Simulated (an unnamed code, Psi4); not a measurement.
# HfCl4 at 10 levels of theory: results, times and hardware

HfCl4 has 5 atoms, and is taken here with a charge of +1 and with spin multiplicity 2. A run at the CCSD(T)/def2-SVP level (104 basis functions) took 4.4 min in the unnamed code, on 1 thread of an AMD EPYC 9R45 (Zen 5).

Neighbour distances: Hf–Cl 2.32 Å. Single points, run with the unnamed code. Settings: def2-SVP (104 functions); unrestricted; core potential. Each one ran with 1 thread of an AMD EPYC 9R45 (Zen 5).

| Method | Energy (hartree) | Correlation energy (hartree) | Wall time | Notes |
| --- | --- | --- | --- | --- |
| BLYP | −1888.13695 | – | 53 s |  |
| PBE | −1887.43264 | – | 33 s |  |
| r²SCAN | −1888.06878 | – | 2.1 min |  |
| HF | −1884.80501 | – | 41 s |  |
| PBE0 | −1887.52366 | – | 62 s |  |
| MP2 | −1885.52935 | −0.72434 | 1.9 min | 20 frozen orbitals |
| CCSD(T) | −1885.60542 | −0.80041 | 4.4 min | 20 frozen orbitals |

No ratio to PBE is drawn for the higher levels, because of different settings or searches for a lower state. MP2 gives 90 % of the correlation energy of CCSD(T). The T1 diagnostic reaches 0.058, so coupled cluster is less dependable here than usual.

The geometry is the same as above. Single points, run with Psi4 1.11. Settings: def2-SVP (104 functions); unrestricted; core potential.

| Method | Energy (hartree) | Correlation energy (hartree) | Notes |
| --- | --- | --- | --- |
| r²SCAN | −1888.06861 | – |  |
| HF | −1884.80502 | – |  |
| ωB97X-V | −1887.81703 | – |  |
| DSD-PBEP86 | −1886.56435 | – | 20 frozen orbitals; density fitting for correlation |
| MP2 | −1885.52933 | −0.72433 | 20 frozen orbitals |
| MP3 | −1885.56134 | −0.75634 | 20 frozen orbitals |

The CCSD(T) run was launched with `dft run molecule.yaml --threads 1 --pin off --max-ram 3480MiB --events-out events.jsonl --progress --plain --runs-dir runs`.

Each time is the wall time of a single run on a shared host, where other jobs can slow it. The unnamed code was a development build of December 2026, and later builds may differ in speed. Unless noted, its times include a search for a lower state from other starts. Results belong to these settings; their convergence is not shown here.
